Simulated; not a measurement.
What PBE and CCSD(T) cost for AgAsH3

AgAsH3 has 5 atoms, and is taken here with a charge of +1 and with spin multiplicity 1. A run at the CCSD(T)/def2-TZVPPD level (161 basis functions) needed 19 s, on 2 threads of an Intel Xeon 6975P-C (Granite Rapids). Every run below took under a minute.

Neighbour distances: Ag–As 2.73 Å, As–H 1.54 Å. Single points, run with an electronic-structure code. Settings: core potential. Hardware for each run: 2 threads of an Intel Xeon 6975P-C (Granite Rapids).

Method     Basis                        Energy (hartree)  Correlation energy (hartree)  HOMO–LUMO gap (eV)  Wall time  Notes
BLYP-D4    def2-TZVPPD (161 functions)  −2384.40971       –                             –                   1.4 s
PBE-D4     def2-TZVPPD (161 functions)  −2384.06682       –                             –                   1.1 s
B97M-V     def2-TZVPPD (161 functions)  −2383.97472       –                             –                   3.8 s
r²SCAN-D4  def2-TZVPPD (161 functions)  −2384.43237       –                             –                   1.9 s
HSE06-D4   def2-TZVPPD (161 functions)  −2384.11999       –                             –                   1.8 s
PBE0-D4    def2-TZVPPD (161 functions)  −2384.11958       –                             5.65                1.3 s
ωB97M-V    def2-TZVPPD (161 functions)  −2384.19468       –                             –                   4.2 s
B2PLYP     def2-TZVPPD (161 functions)  −2383.93407       –                             –                   2.7 s      9 frozen orbitals
MP2        def2-QZVPPD (282 functions)  −2383.16782       −1.29262                      –                   7.0 s      9 frozen orbitals
CCSD(T)    def2-TZVPPD (161 functions)  −2382.77580       −0.94732                      –                   19 s       9 frozen orbitals

At the same numerical settings on the same kind of machine, ωB97M-V/def2-TZVPPD took about 3.8 times as long as PBE-D4/def2-TZVPPD, B2PLYP/def2-TZVPPD about 2.5 times and CCSD(T)/def2-TZVPPD about 17 times. No ratio to PBE-D4/def2-TZVPPD is drawn for MP2/def2-QZVPPD, since the runs differ in settings.

The CCSD(T)/def2-TZVPPD run was launched with:
    dft run in.yaml --threads 2 --pin off --events-out ev --progress --plain --max-ram 5222MiB

Each time is the wall time of a single run on a host shared with other jobs, which makes it rough. The times of the program are those of a development build of December 2026. Unless noted, its times include a search for a lower state from other starts. The results hold for the settings shown, and need not be converged.
